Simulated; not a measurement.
# How long does PBE0 take for BGeSiH7?

BGeSiH7 (SMILES [BH2][GeH2][SiH3]) has 10 atoms, and is taken here as neutral and with spin multiplicity 3, which need not be its ground state. A run at the PBE0/def2-TZVPD level (197 basis functions) took 6.0 s, on 2 threads of an Intel Xeon 6975P-C (Granite Rapids).

Neighbour distances include: Ge–Si 2.41 Å, B–Ge 2.05 Å, Ge–H 1.55 Å, Si–H 1.49 Å. Single point, run with an electronic-structure code. Settings: def2-TZVPD (197 functions); unrestricted. PBE0 took 6.0 s on 2 threads of an Intel Xeon 6975P-C (Granite Rapids). Result: energy −2394.97781 hartree.

Another geometry was used too. Neighbour distances include: Ge–Si 2.34 Å, B–Ge 2.01 Å, Ge–H 1.51 Å, Si–H 1.46 to 1.47 Å. Single point, computed with an electronic-structure code. Settings: def2-SVP (99 functions); unrestricted; no search from other starts. r²SCAN-D4 took 2.5 s on 2 threads of an Intel Xeon 6975P-C (Granite Rapids). Result: energy −2394.94779 hartree.

The PBE0/def2-TZVPD run was launched with `dft run input.yaml --threads 2 --pin off --max-ram 4350MiB --events-out events.jsonl --progress --plain --runs-dir runs`.

Times are wall-clock times, each measured once on a host shared with other jobs, which makes it rough. The program was a development build of December 2026, and later builds may differ in speed. Unless noted, its times include a search for a lower state from other starts. Results belong to these settings; their convergence is not shown here.
